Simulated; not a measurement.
# The cost of calculations on Zn8Al16SiO32

The system is a supercell of composition Zn8Al16SiO32 with a charge of +1 per cell. A run at the r²SCAN level (57 atoms, 1×1×1 shifted k mesh) needed 3.4 s, on one NVIDIA GB200 GPU and 8 threads of an Arm Neoverse V2. Every run below took under five minutes.

Cell: 57 atoms, edges of 8.091 Å, angles of 90°, 9.29 Å³ per atom. Single point with forces, populations and analysis of states, run with an electronic-structure code. Settings: plane waves to 500 eV with PAW; a 1×1×1 shifted k mesh; spin-polarised; symmetry off; total moment held. r²SCAN took 3.4 s on one NVIDIA GB200 GPU and 8 threads of an Arm Neoverse V2. Result: gap 1.60 eV, largest force 0.266 eV/Å, net moment 1.00 μB.

Starting cell: 57 atoms, edges of 8.091 Å, angles of 90°, 9.29 Å³ per atom. Its atoms' positions may differ from those above. Relaxation of the atoms, run with an electronic-structure code. Further output: populations and fields on a grid. Settings: plane waves to 420 eV with PAW; a 1×1×1 shifted k mesh; spin-polarised; symmetry off. PBEsol took 95 s on 8 threads of an Intel Xeon 6975P-C (Granite Rapids). Result: gap 0.63 eV, net moment 3.00 μB.

The r²SCAN run was launched with `dft run in.yaml --threads 8 --pin off --max-ram 118750MiB --runs-dir r --events-out ev --progress --plain --backend cuda --devices 0, --max-vram 170GiB`.

Times are wall-clock times, each measured once on a shared host, where other jobs can slow it. Other jobs may have used the GPU too. The times of the program are those of a development build of December 2026. With spin, its times can include a search for a lower state. Gaps lie between the cell's highest filled and lowest empty level on the k mesh. The 1×1×1 mesh is coarse, and a denser one would cost more. The results hold for the settings shown, and need not be converged.
